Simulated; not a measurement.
CH4GaNO at 11 levels of theory: results, times and hardware

CH4GaNO (SMILES N=[C](O)[GaH2]) has 8 atoms, and is taken here as neutral and with spin multiplicity 1. A run at the CCSD(T)/def2-TZVPP level (197 basis functions) needed 2.0 min, on 2 threads of an Arm Neoverse V1. Every run below took under five minutes.

Neighbour distances include: Ga–C 2.00 Å, C–O 1.35 Å, C–N 1.27 Å, Ga–H 1.56 to 1.57 Å. Single points, run with an electronic-structure code. Each run used 2 threads of an Arm Neoverse V1.

Method      Basis                       Energy (hartree)  Correlation energy (hartree)  HOMO–LUMO gap (eV)  Dipole (D)  Wall time  Notes
LDA         def2-TZVPP (197 functions)  −2091.00441       –                             2.95                –           1.6 s
BLYP-D4     def2-TZVPP (197 functions)  −2095.42453       –                             3.02                –           2.7 s
B97M-V      def2-TZVPP (197 functions)  −2094.98438       –                             3.50                –           10 s
r²SCAN-D4   def2-TZVPP (197 functions)  −2095.28318       –                             3.54                0.89        6.5 s      also forces
HSE06-D4    def2-TZVPP (197 functions)  −2094.93305       –                             4.45                –           3.9 s
PBE0-D4     def2-TZVPP (197 functions)  −2094.94223       –                             5.22                –           3.6 s
r²SCAN0-D4  def2-TZVPP (197 functions)  −2095.22938       –                             5.53                –           6.5 s
PBE-QIDH    def2-TZVPP (197 functions)  −2094.57318       –                             –                   –           6.5 s      12 frozen orbitals
MP2         def2-QZVPP (380 functions)  −2093.96674       −1.12026                      –                   –           24 s       12 frozen orbitals
RPA@PBE     def2-TZVPP (197 functions)  −2094.03087       −1.29941                      –                   –           8.0 s      12 frozen orbitals
CCSD(T)     def2-TZVPP (197 functions)  −2093.67616       −0.87817                      –                   –           2.0 min    12 frozen orbitals

With matching settings and hardware, PBE-QIDH/def2-TZVPP took about 4.1 times as long as LDA/def2-TZVPP, RPA@PBE/def2-TZVPP about 5.0 times and CCSD(T)/def2-TZVPP about 74 times. No ratio to LDA/def2-TZVPP is drawn for r²SCAN-D4/def2-TZVPP or MP2/def2-QZVPP, since the runs differ in settings.

The CCSD(T)/def2-TZVPP run was launched with:
    dft run in.yaml --threads 2 --pin off --events-out ev --progress --plain --max-ram 4352MiB

Each time is the wall time of a single run on a host shared with other jobs, which makes it rough. The program was a development build of December 2026, and later builds may differ in speed. Unless noted, its times include a search for a lower state from other starts. The results hold for the settings shown, and need not be converged.
